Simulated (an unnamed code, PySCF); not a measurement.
# GaHBr2 at 10 levels of theory: results, times and hardware

GaHBr2 (SMILES [Br][GaH][Br]) has 4 atoms, and is taken here as neutral and with spin multiplicity 3, which need not be its ground state. A run at the CCSD(T)/def2-SVP level (101 basis functions) took 5.9 min in the unnamed code, on 1 thread of an Arm Neoverse V2.

Neighbour distances: Ga–Br 2.27 Å, Ga–H 1.55 Å. Single points, run with the unnamed code. Settings: def2-SVP (101 functions); unrestricted. Hardware for each run: 1 thread of an Arm Neoverse V2.

| Method | Energy (hartree) | Correlation energy (hartree) | Wall time | Notes |
| --- | --- | --- | --- | --- |
| PBE | −7071.75651 | – | 59 s |  |
| SVWN5 | −7062.70473 | – | 33 s |  |
| r²SCAN | −7072.80018 | – | 3.0 min |  |
| HF | −7067.69921 | – | 65 s |  |
| B3LYP | −7072.91485 | – | 2.6 min |  |
| BHLYP | −7072.75193 | – | 68 s |  |
| PBE0 | −7071.96339 | – | 2.0 min |  |
| MP2 | −7068.34995 | −0.65074 | 77 s | 27 frozen orbitals |
| CCSD(T) | −7068.37467 | −0.67546 | 5.9 min | 27 frozen orbitals |

No ratio to PBE is drawn for the higher levels, because of different settings or searches for a lower state. MP2 gives 96 % of the correlation energy of CCSD(T).

The geometry is the same as above. Single points, computed with PySCF 2.14.0. Settings: def2-SVP (101 functions); unrestricted. Each run used 1 thread of an Intel Xeon Platinum 8488C (Sapphire Rapids).

| Method | Energy (hartree) | Dipole (D) | Notes |
| --- | --- | --- | --- |
| PBE0 | −7071.96339 | 0.20 |  |
| B2PLYP | −7071.63466 | – | 27 frozen orbitals |

The CCSD(T) run was launched with `dft run molecule.yaml --threads 1 --pin off --max-ram 2610MiB --events-out events.jsonl --progress --plain --runs-dir runs`.

Times are wall-clock times, each measured once on a host shared with other jobs, which makes it rough. The times of the unnamed code are those of a development build of December 2026. Unless noted, its times include a search for a lower state from other starts. Results belong to these settings; their convergence is not shown here.
